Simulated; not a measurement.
# Timings for GeHO: PBE, CCSD(T) and more

GeHO has 3 atoms, and is taken here with a charge of +1 and with spin multiplicity 1. A run at the CCSD(T)/def2-QZVPP level (176 basis functions) took 15 s, on 1 thread of an Arm Neoverse V2. Every run below took under a minute.

Neighbour distances: Ge–O 1.79 Å, O–H 0.96 Å. Single points, run with an electronic-structure code.

| Method | Basis | Energy (hartree) | Correlation energy (hartree) | HOMO–LUMO gap (eV) | Wall time | Hardware | Notes |
| --- | --- | --- | --- | --- | --- | --- | --- |
| PBE | cc-pVDZ (46 functions) | −2152.12889 | – | 4.33 | 0.37 s | 1 thread, AMD EPYC 7R13 (Zen 3) |  |
| revPBE | cc-pVDZ (46 functions) | −2152.34141 | – | – | 0.46 s | 1 thread, AMD EPYC 7R13 (Zen 3) |  |
| r²SCAN | cc-pVDZ (46 functions) | −2152.46259 | – | – | 1.0 s | 1 thread, AMD EPYC 7R13 (Zen 3) |  |
| HF | cc-pVDZ (46 functions) | −2150.52451 | – | – | 0.79 s | 1 thread, AMD EPYC 7R13 (Zen 3) | unrestricted |
| B3LYP | cc-pVDZ (46 functions) | −2152.56474 | – | – | 0.67 s | 1 thread, AMD EPYC 7R13 (Zen 3) |  |
| PBE0 | cc-pVDZ (46 functions) | −2152.17232 | – | 6.52 | 0.70 s | 1 thread, AMD EPYC 7R13 (Zen 3) |  |
| ωB97M-V | cc-pVDZ (46 functions) | −2152.38634 | – | 10.89 | 2.3 s | 1 thread, AMD EPYC 7R13 (Zen 3) |  |
| B2PLYP | cc-pVDZ (46 functions) | −2152.04599 | – | – | 0.97 s | 1 thread, AMD EPYC 7R13 (Zen 3) | 15 frozen orbitals |
| RPA@PBE | cc-pVDZ (46 functions) | −2150.89689 | −0.40479 | – | 1.0 s | 1 thread, AMD EPYC 7R13 (Zen 3) | 15 frozen orbitals |
| CCSD(T) | cc-pVDZ (46 functions) | −2150.79905 | −0.27455 | – | 0.64 s | 1 thread, AMD EPYC 7R13 (Zen 3) | 15 frozen orbitals |
| CCSD(T) | def2-QZVPP (176 functions) | −2150.99478 | −0.35758 | – | 15 s | 1 thread, Arm Neoverse V2 | 15 frozen orbitals |
| BCCD(T) | cc-pVDZ (46 functions) | −2150.79923 | −0.27473 | – | 0.70 s | 1 thread, AMD EPYC 7R13 (Zen 3) | 15 frozen orbitals |
| CCSDT(Q) | cc-pVDZ (46 functions) | −2150.80086 | −0.27635 | – | 2.7 s | 1 thread, AMD EPYC 7R13 (Zen 3) | 15 frozen orbitals |
| CCSDTQ | cc-pVDZ (46 functions) | −2150.80060 | −0.27608 | – | 5.5 s | 1 × NVIDIA H100 + 2 threads, AMD EPYC 7R13 (Zen 3) | 15 frozen orbitals |

At the same numerical settings on the same kind of machine, ωB97M-V/cc-pVDZ took about 2.3 times as long as r²SCAN/cc-pVDZ, RPA@PBE/cc-pVDZ about as long and CCSDT(Q)/cc-pVDZ about 2.7 times. No ratio to r²SCAN/cc-pVDZ is drawn for the other higher levels, because of different hardware or settings or a very short run. CCSDTQ/cc-pVDZ lies 1.55 millihartree below CCSD(T)/cc-pVDZ.

The CCSD(T)/def2-QZVPP run was launched with `dft run in.yaml --threads 1 --pin off --events-out ev --progress --plain --max-ram 2393MiB`.

Times are wall-clock times, each measured once on a shared host, where other jobs can slow it. Other jobs may have used the GPU too. The times of the program are those of a development build of December 2026. Unless noted, its times include a search for a lower state from other starts. Results belong to these settings; their convergence is not shown here.
